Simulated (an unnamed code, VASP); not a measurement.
Cd2SeS: PBEsol and r²SCAN

The system is a crystal of composition Cd2SeS. A relaxation of cell and atoms at the r²SCAN+rVV10 level (8 atoms, 4×4×4 k mesh) needed 66 min in VASP, with 1 MPI rank on an AMD EPYC (Zen 5).

Starting cell: 8 atoms, space group Cmcm, edges of 6.145, 6.145 and 5.274 Å, angles of 90°, 90° and 100.7°, 24.46 Å³ per atom. Relaxation of cell and atoms, computed with VASP 6.6.1. Settings: plane waves to 550 eV with PAW (Cd, S, Se); a 4×4×4 k mesh; no spin polarisation. r²SCAN+rVV10 took 66 min with 1 MPI rank on an AMD EPYC (Zen 5). Result: relaxed volume 25.00 Å³/atom, no gap.

The time of r²SCAN+rVV10 includes a first relaxation with PBE, which took 14 min.

Starting cell: 8 atoms, space group Cmcm, edges of 6.168, 6.168 and 6.139 Å, angles of 90°, 90° and 73.7°, 28.02 Å³ per atom. Relaxation of cell and atoms, run with the unnamed code. Further output: fields on a grid. Settings: plane waves to 420 eV with PAW; a 4×4×4 k mesh; no spin polarisation; PBEsol. Result: relaxed volume 22.59 Å³/atom, no gap.

Each step of the r²SCAN+rVV10 run was launched with:
    mpirun -np 1 vasp_std > vasp.out

Each time is the wall time of a single run on a host shared with other jobs, which makes it rough. Results belong to these settings; their convergence is not shown here.
